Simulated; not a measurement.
What PBE and PBE-QIDH cost for Hf2H10O9

Hf2H10O9 has 21 atoms, and is taken here with a charge of +1 and with spin multiplicity 2. A run at the PBE-QIDH/def2-TZVP level (419 basis functions) finished in 6.5 s, on one NVIDIA H100 GPU and 2 threads of an AMD EPYC 7R13 (Zen 3), building on an earlier run. Every run below took under a minute.

Neighbour distances: Hf–Hf 3.25 Å, Hf–O 1.94 to 2.42 Å, Hf–H 2.48 Å, O–H 0.96 to 1.00 Å. Single points, run with an electronic-structure code. Settings: def2-TZVP (419 functions); unrestricted; no search from other starts; density fitting; core potential. Each one ran with one NVIDIA H100 GPU and 2 threads of an AMD EPYC 7R13 (Zen 3).

Method    Energy (hartree)  Wall time  Notes
PBE-D4    −779.01513        8.0 s      started from an earlier run
B3LYP-D4  −779.71467        14 s
PBE0-D4   −778.90335        10 s
PBE-QIDH  −778.60101        6.5 s      9 frozen orbitals; started from an earlier run

No ratio to PBE-D4 is drawn for B3LYP-D4, PBE0-D4 or PBE-QIDH, because of different settings or a start from an earlier run.

The PBE-QIDH run was launched with:
    dft run in.yaml --threads 2 --pin off --events-out ev --progress --plain --max-ram 32768MiB --backend cuda --devices 0, --max-vram 18GiB

Times are wall-clock times, each measured once on a host shared with other jobs, which makes it rough. Other jobs may have used the GPU too. The times of the program are those of a development build of December 2026. Results belong to these settings; their convergence is not shown here.
